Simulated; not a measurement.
# Timings for C2H6BN: PBE, CCSD(T) and more

C2H6BN has 10 atoms, and is taken here as neutral and with spin multiplicity 1. A run at the CCSD(T)/def2-TZVPP level (208 basis functions) needed 82 s, on 2 threads of an Arm Neoverse V2.

Neighbour distances include: C–N 1.28 Å, B–N 1.49 Å, B–C 1.44 Å, N–H 1.02 Å. Single points, run with an electronic-structure code. Settings: def2-TZVPP (208 functions). Each run used 2 threads of an Arm Neoverse V2.

| Method | Energy (hartree) | Correlation energy (hartree) | HOMO–LUMO gap (eV) | Wall time | Notes |
| --- | --- | --- | --- | --- | --- |
| PBE-D4 | −159.23316 | – | – | 2.3 s |  |
| r²SCAN-D4 | −159.34676 | – | – | 4.6 s |  |
| B3LYP-D4 | −159.46718 | – | – | 2.8 s |  |
| PBE0-D4 | −159.24459 | – | 3.48 | 2.8 s |  |
| ωB97M-V | −159.35501 | – | – | 8.0 s |  |
| CCSD(T) | −159.08753 | −0.72223 | – | 82 s | 4 frozen orbitals |

On like hardware and at like settings, r²SCAN-D4 took about 2.0 times as long as PBE-D4, ωB97M-V about 3.5 times and CCSD(T) about 36 times.

The CCSD(T) run was launched with `dft run in.yaml --threads 2 --pin off --events-out ev --progress --plain --max-ram 4352MiB`.

Times are wall-clock times, each measured once on a host shared with other jobs, which makes it rough. The times of the program are those of a development build of December 2026. Unless noted, its times include a search for a lower state from other starts. Results belong to these settings; their convergence is not shown here.
